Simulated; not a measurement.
# Timings for EuOBr: PBE, r²SCAN and more

The system is a crystal of composition EuOBr. A run at the r²SCAN level (6 atoms, 6×6×3 k mesh) finished in 62 s, on 2 threads of an Intel Xeon at 2.7 GHz.

Cell: 6 atoms, space group P4/nmm, edges of 3.924, 3.924 and 8.015 Å, angles of 90°, 20.57 Å³ per atom. Single points with forces and stress, run with an electronic-structure code. Settings: spin-polarised.
- PBE (plane waves to 420 eV with PAW; 7×7×4 mesh): 17 s on 2 threads of an AMD EPYC 7B13 (Zen 3); no gap, pressure 3.2 GPa, largest force 0.379 eV/Å, net moment 12.00 μB
- PBEsol (plane waves to 420 eV with PAW; 10×10×6 mesh; also populations and analysis of states): 9.0 min on 2 threads of an Arm Neoverse N1; no gap, pressure −0.9 GPa, largest force 0.034 eV/Å, net moment 12.00 μB
- r²SCAN (plane waves to 500 eV with PAW; 6×6×3 mesh; also populations, fields on a grid and field gradients): 62 s on 2 threads of an Intel Xeon at 2.7 GHz; no gap, pressure 1.6 GPa, largest force 0.338 eV/Å, net moment 12.00 μB

No ratio to PBE is drawn for r²SCAN, since the runs differ in hardware and settings.

The r²SCAN run was launched with `dft run input.yaml --threads 2 --pin off --max-ram 5120MiB --backend cpu --events-out ev --progress --plain --runs-dir out`.

Each time is the wall time of a single run on a shared host, where other jobs can slow it. The times of the program are those of a development build of December 2026. With spin, its times can include a search for a lower state. Results belong to these settings; their convergence is not shown here.
